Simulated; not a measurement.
What PBE and PBE0 cost for Ge2O2

Ge2O2 has 4 atoms, and is taken here with a charge of +1 and with spin multiplicity 2. A run at the PBE0-D4/def2-TZVP level (158 basis functions) took 3.3 s, on 4 threads of an Arm Neoverse V2, building on an earlier run. Every run below took under ten seconds.

Neighbour distances: Ge–Ge 2.71 Å, Ge–O 1.86 Å. Single points, computed with an electronic-structure code. Settings: def2-TZVP (158 functions); unrestricted; no search from other starts; started from an earlier run. Each run used 4 threads of an Arm Neoverse V2.

Method     Energy (hartree)  Wall time
PBE-D4     −4303.51403       2.0 s
r²SCAN-D4  −4304.18347       5.0 s
PBE0-D4    −4303.59018       3.3 s

No ratio to PBE-D4 is drawn for r²SCAN-D4 or PBE0-D4, because of a start from an earlier run.

The PBE0-D4 run was launched with:
    dft run in.yaml --threads 4 --pin off --events-out ev --progress --plain --max-ram 3916MiB

Each time is the wall time of a single run on a shared host, where other jobs can slow it. The times of the program are those of a development build of December 2026. Results belong to these settings; their convergence is not shown here.
